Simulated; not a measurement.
# HfCu31O16: results and run times by method

The system is a supercell of composition HfCu31O16 with a charge of +2 per cell. A run at the HSE06 level (48 atoms, 1×1×1 shifted k mesh) took 33 s, on one NVIDIA GB200 GPU and 8 threads of an Arm Neoverse V2. Every run below took under a minute.

Cell: 48 atoms, edges of 8.445 Å, angles of 90°, 12.55 Å³ per atom. Single points with forces, populations and analysis of states, computed with an electronic-structure code. Settings: a 1×1×1 shifted k mesh; spin-polarised; symmetry off. Each one ran with one NVIDIA GB200 GPU and 8 threads of an Arm Neoverse V2.

| Method | Basis | Gap (eV) | Largest force (eV/Å) | Net moment (μB) | Wall time |
| --- | --- | --- | --- | --- | --- |
| r²SCAN | PAW, 500 eV | 0.31 | 0.074 | 1.00 | 5.5 s |
| HSE06 | PAW, 420 eV | 1.02 | 0.529 | 1.00 | 33 s |

No ratio is drawn from the two times, since the runs differ in settings. At one k point in this cell, the results of HSE06 may be off.

The HSE06 run was launched with `dft run in.yaml --threads 8 --pin off --max-ram 118750MiB --runs-dir r --events-out ev --progress --plain --backend cuda --devices 0, --max-vram 170GiB`.

Each time is the wall time of a single run on a shared host, where other jobs can slow it. Other jobs may have used the GPU too. The times of the program are those of a development build of December 2026. With spin, its times can include a search for a lower state. Gaps lie between the cell's highest filled and lowest empty level on the k mesh. The 1×1×1 mesh is coarse, and a denser one would cost more. Results belong to these settings; their convergence is not shown here.
